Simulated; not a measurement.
# ZnGa2Te4: results and run times by method

The system is a crystal of composition ZnGa2Te4. A relaxation of cell and atoms at the r²SCAN+rVV10 level (7 atoms, 6×6×6 k mesh) took 4.8 min, on 2 threads of an AMD EPYC 7R13 (Zen 3). Every run below took under ten minutes.

Starting cell: 7 atoms, space group R3m, edges of 12.399 Å, angles of 18.9°, 25.03 Å³ per atom. Relaxation of cell and atoms, run with an electronic-structure code. Settings: plane waves to 500 eV with PAW; a 6×6×6 k mesh; no spin polarisation. r²SCAN+rVV10 took 4.8 min on 2 threads of an AMD EPYC 7R13 (Zen 3). Result: relaxed volume 26.36 Å³/atom, no gap.

Starting cell: 14 atoms, space group P1, edges of 24.623, 12.298 and 12.303 Å, angles of 18.6°, 18.8° and 18.8°, 24.02 Å³ per atom. Relaxation of cell and atoms, run with an electronic-structure code. Settings: plane waves to 420 eV with PAW; a 4×6×6 k mesh; no spin polarisation. PBEsol took 7.4 min on one NVIDIA H100 GPU and 2 threads of an AMD EPYC 7R13 (Zen 3). Result: relaxed volume 28.44 Å³/atom, gap 0.21 eV.

The r²SCAN+rVV10 run was launched with `dft run input.yaml --threads 2 --pin off --max-ram 29491MiB --backend cpu --events-out ev --progress --plain --runs-dir out`.

Times are wall-clock times, each measured once on a shared host, where other jobs can slow it. Other jobs may have used the GPU too. The times of the program are those of a development build of December 2026. Gaps are read on the k mesh, which can miss the band edges. Results belong to these settings; their convergence is not shown here.
